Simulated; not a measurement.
# Timings for C6H16OSn: PBE, CCSD(T) and more

C6H16OSn has 24 atoms, and is taken here as neutral and with spin multiplicity 1. A run at the CCSD(T)/def2-TZVPP level took 46 s, on one NVIDIA H100 GPU and 4 threads of an AMD EPYC 7R13 (Zen 3). Every run below took under a minute.

Neighbour distances include: Sn–O 2.00 Å, Sn–C 2.15 to 2.17 Å, C–C 1.52 Å, O–H 0.96 Å. Single points, computed with an electronic-structure code. Settings: def2-TZVPP; core potential. Hardware for each run: one NVIDIA H100 GPU and 4 threads of an AMD EPYC 7R13 (Zen 3).

| Method | Energy (hartree) | Dipole (D) | Wall time | Notes |
| --- | --- | --- | --- | --- |
| PBE-D4 | −527.52615 | 2.03 | 2.3 s | also forces |
| r²SCAN-D4 | −527.83299 | 2.10 | 2.6 s | also forces |
| B3LYP-D4 | −528.05681 | 2.13 | 2.5 s | also forces |
| PBE0-D4 | −527.57959 | 2.14 | 3.0 s | also forces |
| ωB97M-V | −527.71632 | 2.13 | 5.4 s | also forces |
| PBE-QIDH | −527.33061 | – | 3.1 s |  |
| MP2 | −526.51550 | – | 1.9 s |  |
| CCSD(T) | −526.64599 | – | 46 s |  |

No ratio to PBE-D4 is drawn for the higher levels, because of different settings or a GPU on a shared host.

Each time is the wall time of a single run on a host shared with other jobs, which makes it rough. Other jobs may have used the GPU too. The times of the program are those of a development build of December 2026. Unless noted, its times include a search for a lower state from other starts. Results belong to these settings; their convergence is not shown here.
